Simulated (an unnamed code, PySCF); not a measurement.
# Timings for CH6B2O: PBE, CCSD(T) and more

CH6B2O (SMILES BOBC) has 10 atoms, and is taken here as neutral and with spin multiplicity 1. A run at the CCSD(T)/def2-TZVPP level (208 basis functions) finished in 69 s in the unnamed code, on 2 threads of an Arm Neoverse V1.

Neighbour distances: B–O 1.33 to 1.34 Å, B–C 1.56 Å, C–H 1.09 to 1.10 Å, B–H 1.20 Å. Single points, run with the unnamed code. Settings: def2-TZVPP (208 functions). Each one ran with 2 threads of an Arm Neoverse V1.

| Method | Energy (hartree) | Correlation energy (hartree) | HOMO–LUMO gap (eV) | Wall time | Notes |
| --- | --- | --- | --- | --- | --- |
| PBE-D4 | −166.54394 | – | – | 2.0 s |  |
| r²SCAN-D4 | −166.67296 | – | – | 4.0 s |  |
| B3LYP-D4 | −166.80276 | – | – | 2.2 s |  |
| PBE0-D4 | −166.56804 | – | 7.99 | 2.5 s |  |
| ωB97M-V | −166.69247 | – | – | 8.0 s |  |
| CCSD(T) | −166.41303 | −0.67360 | – | 69 s | 4 frozen orbitals |

On like hardware and at like settings, r²SCAN-D4 took about 2.0 times as long as PBE-D4, ωB97M-V about 4.0 times and CCSD(T) about 34 times.

Another geometry was used too. Neighbour distances: B–O 1.33 to 1.34 Å, B–C 1.56 Å, C–H 1.10 Å, B–H 1.21 Å. NMR calculations, computed with PySCF 2.14.0 (with in-house routines). Settings: pcSseg-2 (228 functions); density fitting. Each one ran with 1 thread of an Arm Neoverse V1.

| Method | Mean C shielding (ppm) | Mean H shielding (ppm) | HOMO–LUMO gap (eV) |
| --- | --- | --- | --- |
| PBE | 169.6 | 28.05 | 5.55 |
| PBE0 | 174.3 | 28.20 | 7.92 |

The CCSD(T)/def2-TZVPP run was launched with `dft run in.yaml --threads 2 --pin off --events-out ev --progress --plain --max-ram 4352MiB`.

Each time is the wall time of a single run on a shared host, where other jobs can slow it. The times of the unnamed code are those of a development build of December 2026. Unless noted, its times include a search for a lower state from other starts. The results hold for the settings shown, and need not be converged.
